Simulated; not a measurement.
# Timings for CH5SSi: PBE, CCSD(T) and more

CH5SSi has 8 atoms, and is taken here with a charge of −1 and with spin multiplicity 1. A run at the CCSD(T)/def2-TZVPPD level (221 basis functions) finished in 89 s, on 2 threads of an Arm Neoverse V1. Every run below took under five minutes.

Neighbour distances include: Si–S 2.30 Å, Si–C 1.75 Å, S–H 1.34 Å, Si–H 1.50 Å. Single points, run with an electronic-structure code. Settings: def2-TZVPPD (221 functions). Each run used 2 threads of an Arm Neoverse V1.
- PBE-D4: 2.7 s; energy −728.48381 hartree
- r²SCAN-D4: 7.0 s; energy −728.77967 hartree
- B3LYP-D4: 4.6 s; energy −728.91665 hartree
- PBE0-D4: 5.5 s; energy −728.54952 hartree, HOMO–LUMO gap 3.62 eV
- ωB97M-V: 15 s; energy −728.78342 hartree
- CCSD(T) (11 frozen orbitals): 89 s; energy −727.84889 hartree, correlation energy −0.57483 hartree

At the same numerical settings on the same kind of machine, r²SCAN-D4 took about 2.6 times as long as PBE-D4, ωB97M-V about 5.5 times and CCSD(T) about 33 times.

The CCSD(T) run was launched with `dft run in.yaml --threads 2 --pin off --events-out ev --progress --plain --max-ram 4352MiB`.

Times are wall-clock times, each measured once on a shared host, where other jobs can slow it. The program was a development build of December 2026, and later builds may differ in speed. Unless noted, its times include a search for a lower state from other starts. The results hold for the settings shown, and need not be converged.
